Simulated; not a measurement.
The cost of calculations on C3H9FOSi

C3H9FOSi (SMILES COC[SiH](C)F) has 15 atoms, and is taken here as neutral and with spin multiplicity 1. A run at the CCSD(T)/def2-SVP level (133 basis functions) needed 33 s, on 2 threads of an Arm Neoverse V2. Every run below took under a minute.

Neighbour distances include: Si–F 1.64 Å, Si–C 1.86 to 1.89 Å, C–O 1.41 to 1.42 Å, Si–H 1.49 Å. Single points, computed with an electronic-structure code. Each run used 2 threads of an Arm Neoverse V2.

Method   Basis                       Energy (hartree)  Correlation energy (hartree)  Wall time  Notes
MP2      def2-TZVPP (323 functions)  −583.40559        −1.13617                      11 s       10 frozen orbitals
CCSD(T)  def2-SVP (133 functions)    −582.79304        −0.98259                      33 s       10 frozen orbitals

No ratio is drawn from the two times, since the runs differ in settings.

Another geometry was used too. Neighbour distances include: Si–F 1.62 Å, Si–C 1.89 to 1.92 Å, C–O 1.40 to 1.42 Å, Si–H 1.46 Å. Single point, run with an electronic-structure code. Settings: def2-SVP (133 functions); no search from other starts. r²SCAN-D4 took 3.0 s on 2 threads of an Arm Neoverse V2. Result: energy −583.84237 hartree, HOMO–LUMO gap 5.84 eV.

The CCSD(T)/def2-SVP run was launched with:
    dft run input.yaml --threads 2 --pin off --max-ram 5220MiB --events-out events.jsonl --progress --plain --runs-dir runs

Each time is the wall time of a single run on a host shared with other jobs, which makes it rough. The program was a development build of December 2026, and later builds may differ in speed. Unless noted, its times include a search for a lower state from other starts. Results belong to these settings; their convergence is not shown here.
